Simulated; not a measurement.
# The cost of calculations on CH6ClSi

CH6ClSi has 9 atoms, and is taken here as neutral and with spin multiplicity 2. A run at the CCSD(T)/def2-TZVPP level (199 basis functions) needed 2.8 min, on 4 threads of an Arm Neoverse N1.

Neighbour distances include: Si–Cl 2.39 Å, Si–C 1.86 Å, Cl–H 1.48 Å, Si–H 1.49 Å. The geometry comes from a search for a transition state. Single points, run with an electronic-structure code. Settings: unrestricted. Each run used 4 threads of an Arm Neoverse N1.

| Method | Basis | Energy (hartree) | Correlation energy (hartree) | Wall time | Notes |
| --- | --- | --- | --- | --- | --- |
| BLYP-D4 | def2-TZVPP (199 functions) | −791.35682 | – | 3.2 s |  |
| PBE-D4 | def2-TZVPP (199 functions) | −790.98545 | – | 3.2 s |  |
| B97M-V | def2-TZVPP (199 functions) | −791.18508 | – | 13 s |  |
| r²SCAN-D4 | def2-TZVPP (199 functions) | −791.29968 | – | 7.5 s |  |
| HF | STO-3G (29 functions) | −780.96914 | – | 0.15 s |  |
| B3LYP-D4 | def2-TZVPP (199 functions) | −791.43351 | – | 4.7 s |  |
| PBE0-D4 | def2-TZVPP (199 functions) | −791.05662 | – | 5.5 s |  |
| ωB97M-V | def2-TZVPP (199 functions) | −791.28641 | – | 14 s |  |
| PBE-QIDH | def2-TZVPP (199 functions) | −790.87182 | – | 6.5 s | 11 frozen orbitals |
| MP2 | def2-QZVPP (377 functions) | −790.33283 | −0.55410 | 23 s | 11 frozen orbitals |
| RPA@PBE | def2-TZVPP (199 functions) | −790.63401 | −0.92322 | 5.5 s | 11 frozen orbitals |
| CCSD(T) | def2-TZVPP (199 functions) | −790.34203 | −0.58873 | 2.8 min | 11 frozen orbitals |

No ratio to PBE-D4/def2-TZVPP is drawn for the higher levels, because of different settings or searches for a lower state.

The CCSD(T)/def2-TZVPP run was launched with `dft run in.yaml --threads 4 --pin off --events-out ev --progress --plain --max-ram 9574MiB`.

Times are wall-clock times, each measured once on a shared host, where other jobs can slow it. The times of the program are those of a development build of December 2026. Unless noted, its times include a search for a lower state from other starts. The results hold for the settings shown, and need not be converged.
